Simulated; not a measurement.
What PBE0 and CCSD(T) cost for Si2PH6

Si2PH6 (SMILES [SiH2]1[SiH2][PH2+]1) has 9 atoms, and is taken here with a charge of +1 and with spin multiplicity 1. A run at the CCSD(T)/def2-TZVP level (147 basis functions) took 31 s, on 1 thread of an Intel Xeon at 2.5 GHz (Skylake/Cascade Lake). Every run below took under a minute.

Neighbour distances: Si–P 2.32 Å, Si–Si 2.33 Å, P–H 1.41 Å, Si–H 1.48 Å. Single points, computed with an electronic-structure code. Each one ran with 1 thread of an Intel Xeon at 2.5 GHz (Skylake/Cascade Lake).

Method   Basis                       Energy (hartree)  Correlation energy (hartree)  HOMO–LUMO gap (eV)  Wall time  Notes
PBE0     def2-TZVPD (183 functions)  −923.30299        –                             6.53                16 s       also forces
CCSD(T)  def2-TZVP (147 functions)   −922.29601        −0.44157                      –                   31 s       15 frozen orbitals

No cost ratio is given, since the runs differ in settings.

The CCSD(T)/def2-TZVP run was launched with:
    dft run input.yaml --threads 1 --pin off --max-ram 2610MiB --events-out events.jsonl --progress --plain --runs-dir runs

Times are wall-clock times, each measured once on a host shared with other jobs, which makes it rough. The times of the program are those of a development build of December 2026. Unless noted, its times include a search for a lower state from other starts. The results hold for the settings shown, and need not be converged.
